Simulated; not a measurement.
# What LDA and CCSD(T) cost for C2H3NOS

C2H3NOS has 8 atoms, and is taken here as neutral and with spin multiplicity 1. A run at the CCSD(T)/def2-TZVPP level (208 basis functions) needed 2.2 min, on 2 threads of an Arm Neoverse V1. Every run below took under five minutes.

Neighbour distances include: C–S 1.62 Å, C–O 1.34 Å, C–N 1.27 Å, C–C 1.44 Å. Single points, computed with an electronic-structure code. Each one ran with 2 threads of an Arm Neoverse V1.

| Method | Basis | Energy (hartree) | Correlation energy (hartree) | HOMO–LUMO gap (eV) | Dipole (D) | Wall time | Notes |
| --- | --- | --- | --- | --- | --- | --- | --- |
| LDA | def2-TZVPP (208 functions) | −603.13716 | – | 1.93 | – | 1.9 s |  |
| BLYP-D4 | def2-TZVPP (208 functions) | −606.15396 | – | 2.12 | – | 2.9 s |  |
| B97M-V | def2-TZVPP (208 functions) | −606.05873 | – | 2.73 | – | 12 s |  |
| r²SCAN-D4 | def2-TZVPP (208 functions) | −606.05111 | – | 2.46 | 1.95 | 7.0 s | also forces |
| HSE06-D4 | def2-TZVPP (208 functions) | −605.79800 | – | 3.48 | – | 5.5 s |  |
| LC-ωPBE | def2-TZVPP (208 functions) | −605.92205 | – | 9.25 | – | 3.8 s |  |
| PBE0-D4 | def2-TZVPP (208 functions) | −605.81555 | – | 4.26 | – | 4.3 s |  |
| PBE-QIDH | def2-TZVPP (208 functions) | −605.68477 | – | – | – | 10 s | 9 frozen orbitals |
| MP2 | def2-QZVPP (388 functions) | −605.31979 | −0.97734 | – | – | 33 s | 9 frozen orbitals |
| RPA@PBE | def2-TZVPP (208 functions) | −605.70734 | −1.45770 | – | – | 7.5 s | 9 frozen orbitals |
| CCSD(T) | def2-TZVPP (208 functions) | −605.30701 | −0.98496 | – | – | 2.2 min | 9 frozen orbitals |

With matching settings and hardware, PBE-QIDH/def2-TZVPP took about 5.4 times as long as LDA/def2-TZVPP, RPA@PBE/def2-TZVPP about 4.0 times and CCSD(T)/def2-TZVPP about 72 times. No ratio to LDA/def2-TZVPP is drawn for r²SCAN-D4/def2-TZVPP or MP2/def2-QZVPP, since the runs differ in settings.

The CCSD(T)/def2-TZVPP run was launched with `dft run in.yaml --threads 2 --pin off --events-out ev --progress --plain --max-ram 4352MiB`.

Times are wall-clock times, each measured once on a host shared with other jobs, which makes it rough. The program was a development build of December 2026, and later builds may differ in speed. Unless noted, its times include a search for a lower state from other starts. Results belong to these settings; their convergence is not shown here.
